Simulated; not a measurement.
# C2H8GeSi2 at 4 levels of theory: results, times and hardware

C2H8GeSi2 (SMILES C=[C]1[SiH2][SiH2][GeH2]1) has 13 atoms, and is taken here as neutral and with spin multiplicity 1. A run at the CCSD(T)/def2-SVP level (136 basis functions) took 11 s, on 4 threads of an AMD EPYC 7R43 (Zen 3).

Neighbour distances include: Ge–Si 2.42 Å, Ge–C 2.00 Å, Si–Si 2.37 Å, Si–C 1.91 Å. Single points, computed with an electronic-structure code. Each one ran with 4 threads of an AMD EPYC 7R43 (Zen 3).
- PBE0 (def2-SVPD, 190 functions; also forces): 4.2 s; energy −2735.87216 hartree, HOMO–LUMO gap 5.81 eV, dipole 0.55 D
- MP2 (def2-TZVPP, 306 functions; 21 frozen orbitals): 6.6 s; energy −2734.45170 hartree, correlation energy −0.82212 hartree
- CCSD(T) (def2-SVP, 136 functions; 21 frozen orbitals): 11 s; energy −2733.85219 hartree, correlation energy −0.77625 hartree

No ratio to PBE0/def2-SVPD is drawn for MP2/def2-TZVPP or CCSD(T)/def2-SVP, since the runs differ in settings.

Another geometry was used too. Neighbour distances include: Ge–Si 2.37 Å, Ge–C 2.00 Å, Si–Si 2.34 Å, Si–C 1.91 Å. Single point, computed with an electronic-structure code. Settings: def2-SVP (136 functions); no search from other starts. r²SCAN-D4 took 1.4 s on 4 threads of an AMD EPYC 7R43 (Zen 3). Result: energy −2736.35628 hartree.

The CCSD(T)/def2-SVP run was launched with `dft run input.yaml --threads 4 --pin off --max-ram 7830MiB --events-out events.jsonl --progress --plain --runs-dir runs`.

Times are wall-clock times, each measured once on a host shared with other jobs, which makes it rough. The program was a development build of December 2026, and later builds may differ in speed. Unless noted, its times include a search for a lower state from other starts. The results hold for the settings shown, and need not be converged.
